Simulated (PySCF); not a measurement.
# How long does ωB97X take for LuH5O?

LuH5O has 7 atoms, and is taken here as neutral and with spin multiplicity 1. A run at the ωB97X level (72 basis functions) took 2.8 s in PySCF, on 2 threads of an Arm Neoverse V2, building on an earlier run. Every run below took under ten seconds.

Neighbour distances: Lu–O 2.31 Å, Lu–H 1.98 to 1.99 Å, O–H 0.97 Å. Single points with forces, computed with PySCF 2.14.0. Settings: Lu lcecp-1-SVP with ECP60, H def2-SVP, O def2-SVP (72 functions); density fitting; 14 f electrons in the core, outside the multiplicity; started from an earlier run. Hardware for each run: 2 threads of an Arm Neoverse V2.
- revPBE: 2.4 s; energy −118.12048 hartree, HOMO–LUMO gap 3.78 eV, dipole 5.34 D
- ωB97X: 2.8 s; energy −118.10475 hartree, HOMO–LUMO gap 10.27 eV, dipole 5.53 D

No ratio is drawn from the two times, because of a start from an earlier run.

The ωB97X run was launched with `OMP_NUM_THREADS=2 python run.py`.

Times are wall-clock times, each measured once on a host shared with other jobs, which makes it rough. Results belong to these settings; their convergence is not shown here.
